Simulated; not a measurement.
# Timings for Zn12Se11S: PBEsol and HSE06

The system is an interface cell of composition Zn12Se11S. A run at the HSE06 level (24 atoms, 4×4×1 k mesh) finished in 20 s, on one NVIDIA GB200 GPU and 8 threads of an Arm Neoverse V2.

Cell: 24 atoms, edges of 3.983, 3.983 and 33.479 Å, angles of 90°. Single point with forces, populations and analysis of states, run with an electronic-structure code. Settings: plane waves to 420 eV with PAW; a 4×4×1 k mesh; no spin polarisation. HSE06 took 20 s on one NVIDIA GB200 GPU and 8 threads of an Arm Neoverse V2. Result: gap 2.53 eV, largest force 0.017 eV/Å.

Another structure of this composition, at the start: 24 atoms, edges of 3.983, 3.983 and 33.558 Å, angles of 90°. Relaxation of the atoms and part of the cell, run with an electronic-structure code. Further output: populations. Settings: plane waves to 420 eV with PAW; a 6×6×1 k mesh; no spin polarisation. PBEsol took 3.9 s on one NVIDIA GB200 GPU and 8 threads of an Arm Neoverse V2. Result: gap 1.27 eV.

The HSE06 run was launched with `dft run in.yaml --threads 8 --pin off --max-ram 118750MiB --runs-dir r --events-out ev --progress --plain --backend cuda --devices 0, --max-vram 170GiB`.

Times are wall-clock times, each measured once on a host shared with other jobs, which makes it rough. Other jobs may have used the GPU too. The times of the program are those of a development build of December 2026. Gaps lie between the cell's highest filled and lowest empty level on the k mesh. The results hold for the settings shown, and need not be converged.
